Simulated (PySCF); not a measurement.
Timings for C10H11O2: BP86 and ωB97X

C10H11O2 (SMILES C=CC([O-])OCc1ccccc1) has 23 atoms, and is taken here with a charge of −1 and with spin multiplicity 1. A run at the ωB97X-D3(BJ)/ma-def2-SVP level (271 basis functions) finished in 43 s in PySCF, on 1 thread of an Arm Neoverse V1.

Neighbour distances: C–O 1.28 to 1.58 Å, C–C 1.34 to 1.52 Å, C–H 1.09 to 1.13 Å. Single points, computed with PySCF 2.14.0 (with in-house routines). Settings: density fitting. Each one ran with 1 thread of an Arm Neoverse V1.

Method        Basis                        Energy (hartree)  HOMO–LUMO gap (eV)  Wall time
BP86-D3(BJ)   def2-SVP (223 functions)     −537.75403        1.70                50 s
ωB97X-D3(BJ)  ma-def2-SVP (271 functions)  −537.96903        7.76                43 s

No ratio is drawn from the two times, since the runs differ in settings. The highest filled level lies above zero in at least one run, where the extra charge is then held only by the finite basis.

Each time is the wall time of a single run on a shared host, where other jobs can slow it. Results belong to these settings; their convergence is not shown here.
